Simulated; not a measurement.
# Timings for AuCOCl: LDA, r²SCAN and more

The system is a crystal of composition AuCOCl. A relaxation of cell and atoms at the r²SCAN level (8 atoms, 6×6×4 k mesh) finished in 3.9 min, on 4 threads of an Intel Xeon at 2.5 GHz (Skylake/Cascade Lake). Every run below took under five minutes.

Starting cell: 8 atoms, space group Cmcm, edges of 8.641, 8.641 and 5.581 Å, angles of 90°, 90° and 150°, 26.04 Å³ per atom. Relaxations of cell and atoms, computed with an electronic-structure code. Settings: a 6×6×4 k mesh; no spin polarisation. Each one ran with 4 threads of an Intel Xeon at 2.5 GHz (Skylake/Cascade Lake).

| Method | Basis | Relaxed volume (Å³/atom) | Gap (eV) | Wall time |
| --- | --- | --- | --- | --- |
| LDA | PAW, 420 eV | 18.97 | 1.77 | 95 s |
| PBEsol | PAW, 420 eV | 23.32 | 2.39 | 2.5 min |
| r²SCAN | PAW, 500 eV | 22.72 | 2.95 | 3.9 min |

No ratio to LDA is drawn for r²SCAN, since the runs differ in settings.

The r²SCAN run was launched with `dft run input.yaml --threads 4 --pin off --max-ram 10240MiB --backend cpu --events-out ev --progress --plain --runs-dir out`.

Each time is the wall time of a single run on a shared host, where other jobs can slow it. The program was a development build of December 2026, and later builds may differ in speed. Gaps are read on the k mesh, which can miss the band edges. The results hold for the settings shown, and need not be converged.
